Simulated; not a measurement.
# How long does CCSD(T) take for C3H8LiO?

C3H8LiO has 13 atoms, and is taken here with a charge of +1 and with spin multiplicity 1. A run at the CCSD(T)/def2-SVP level (105 basis functions) finished in 9.9 s, on 2 threads of an Arm Neoverse V1. Every run below took under a minute.

Neighbour distances include: C–C 1.34 to 1.50 Å, Li–O 1.85 Å, Li–C 2.26 to 2.49 Å, O–H 0.97 Å. Single points, computed with an electronic-structure code. Each run used 2 threads of an Arm Neoverse V1.
- PBE0 (def2-TZVPD, 240 functions; also forces): 7.8 s; energy −201.52918 hartree, HOMO–LUMO gap 7.46 eV
- MP2 (def2-TZVPP, 255 functions; 4 frozen orbitals): 4.8 s; energy −201.30456 hartree, correlation energy −0.79834 hartree
- CCSD(T) (def2-SVP, 105 functions; 4 frozen orbitals): 9.9 s; energy −200.96826 hartree, correlation energy −0.69118 hartree

No ratio to PBE0/def2-TZVPD is drawn for MP2/def2-TZVPP or CCSD(T)/def2-SVP, since the runs differ in settings.

Another geometry was used too. Neighbour distances include: C–C 1.33 to 1.49 Å, Li–O 1.78 Å, Li–C 2.27 to 2.36 Å, O–H 0.97 Å. Single point, computed with an electronic-structure code. Settings: def2-SVP (105 functions); no search from other starts. r²SCAN-D4 took 1.9 s on 2 threads of an Arm Neoverse V1. Result: energy −201.42550 hartree.

The CCSD(T)/def2-SVP run was launched with `dft run input.yaml --threads 2 --pin off --max-ram 4350MiB --events-out events.jsonl --progress --plain --runs-dir runs`.

Times are wall-clock times, each measured once on a shared host, where other jobs can slow it. The times of the program are those of a development build of December 2026. Unless noted, its times include a search for a lower state from other starts. Results belong to these settings; their convergence is not shown here.
